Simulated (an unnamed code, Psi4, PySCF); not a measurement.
CH3NSi at 19 levels of theory: results, times and hardware

CH3NSi has 6 atoms, and is taken here as neutral and with spin multiplicity 1. A run at the CCSD(T)/def2-TZVPP level (146 basis functions) finished in 13 s in the unnamed code, on 2 threads of an Arm Neoverse V1.

Neighbour distances: Si–C 1.85 Å, C–N 1.15 Å, Si–H 1.48 Å. Single points, run with the unnamed code. Hardware for each run: 2 threads of an Arm Neoverse V1.

Method     Basis                       Energy (hartree)  Correlation energy (hartree)  HOMO–LUMO gap (eV)  Wall time  Notes
LDA        def2-TZVPP (146 functions)  −382.18795        –                             –                   0.70 s
PBE-D4     def2-TZVPP (146 functions)  −383.91216        –                             –                   1.1 s
B97M-V     def2-TZVPP (146 functions)  −384.09521        –                             –                   4.8 s
r²SCAN-D4  def2-TZVPP (146 functions)  −384.09594        –                             –                   2.4 s
B3LYP-D4   def2-TZVPP (146 functions)  −384.21191        –                             –                   1.6 s
PBE0-D4    def2-TZVPP (146 functions)  −383.94180        –                             9.24                1.6 s
ωB97M-V    def2-TZVPP (146 functions)  −384.12430        –                             –                   5.5 s
PBE-QIDH   def2-TZVPP (146 functions)  −383.84105        –                             –                   2.6 s      7 frozen orbitals
MP2        def2-QZVPP (274 functions)  −383.54507        −0.49280                      –                   9.0 s      7 frozen orbitals
RPA@PBE    def2-TZVPP (146 functions)  −383.77857        −0.77501                      –                   2.4 s      7 frozen orbitals
CCSD(T)    def2-TZVPP (146 functions)  −383.54655        −0.50708                      –                   13 s       7 frozen orbitals

At the same numerical settings on the same kind of machine, PBE-QIDH/def2-TZVPP took about 2.3 times as long as PBE-D4/def2-TZVPP, RPA@PBE/def2-TZVPP about 2.1 times and CCSD(T)/def2-TZVPP about 11 times. No ratio to PBE-D4/def2-TZVPP is drawn for MP2/def2-QZVPP, since the runs differ in settings.

Neighbour distances at the start: Si–C 1.85 Å, C–N 1.17 Å, Si–H 1.47 Å. Geometry optimisations, run with the unnamed code. Settings: cc-pV(T+d)Z (141 functions).

Method   Energy (hartree)  Correlation energy (hartree)  Dipole (D)  Wall time  Hardware                         Notes
PBE      −383.90940        –                             3.32        10 s       1 thread, Intel Xeon at 2.3 GHz
r²SCAN   −384.09692        –                             3.39        15 s       1 thread, Intel Xeon at 2.3 GHz
HF       −383.04230        –                             3.72        12 s       1 thread, Intel Xeon at 2.3 GHz
PBE0     −383.93987        –                             3.44        17 s       1 thread, Intel Xeon at 2.3 GHz
MP2      −383.50423        −0.46685                      –           29 s       1 thread, Intel Xeon at 2.3 GHz  7 frozen orbitals
CCSD(T)  −383.54893        −0.50993                      –           1.9 min    8 threads, Arm Neoverse N1       7 frozen orbitals

No ratio to PBE is drawn for the higher levels, because of different hardware or possibly different numbers of steps. Some correlated runs don't start from the lowest Hartree–Fock determinant.

Another geometry was used too. Neighbour distances: Si–C 1.87 Å, C–N 1.15 Å, Si–H 1.46 Å. Single points, computed with Psi4 1.11.

Method  Basis                      Energy (hartree)  Correlation energy (hartree)  HOMO–LUMO gap (eV)  Dipole (D)  Hardware                                              Notes
BP86    6-31G** (61 functions)     −384.13373        –                             7.25                3.46        1 thread, Intel Xeon Platinum 8259CL (Cascade Lake)   also forces
MN12-L  cc-pVTZ (136 functions)    −384.04917        –                             7.74                3.52        1 thread, Intel Xeon Platinum 8581C (Emerald Rapids)  density fitting
PBE0    def2-TZVP (117 functions)  −383.93798        –                             9.39                3.68        1 thread, Intel Xeon 6975P-C (Granite Rapids)
B2PLYP  6-31+G* (64 functions)     −383.89076        –                             –                   –           1 thread, Intel Xeon 6975P-C (Granite Rapids)         7 frozen orbitals; density fitting for correlation
MP3     def2-TZVP (117 functions)  −383.50658        −0.46687                      –                   –           1 thread, AMD EPYC 7R43 (Zen 3)                       7 frozen orbitals

No ratio to BP86/6-31G** is drawn for the higher levels, since the runs differ in hardware and settings.

Neighbour distances: Si–C 1.85 Å, C–N 1.15 Å, Si–H 1.48 Å. Single points, run with PySCF 2.14.0. Settings: def2-TZVPP (146 functions). Each run used 1 thread of an Arm Neoverse V2.

Method     Energy (hartree)  Correlation energy (hartree)  HOMO–LUMO gap (eV)  Dipole (D)  Notes
PBE-D4     −383.91215        –                             6.92                3.41
r²SCAN-D4  −384.09593        –                             7.44                3.46
PBE0-D4    −383.94180        –                             9.24                3.50
B2PLYP     −383.98901        –                             –                   –           7 frozen orbitals
CCSD(T)    −383.54655        −0.50707                      –                   –           7 frozen orbitals

No ratio to PBE-D4 is drawn for the higher levels, since the runs differ in settings.

The CCSD(T)/def2-TZVPP (unnamed code) run was launched with:
    dft run in.yaml --threads 2 --pin off --events-out ev --progress --plain --max-ram 4352MiB

Times are wall-clock times, each measured once on a shared host, where other jobs can slow it. The times of the unnamed code are those of a development build of December 2026. Unless noted, its times include a search for a lower state from other starts. Results belong to these settings; their convergence is not shown here.
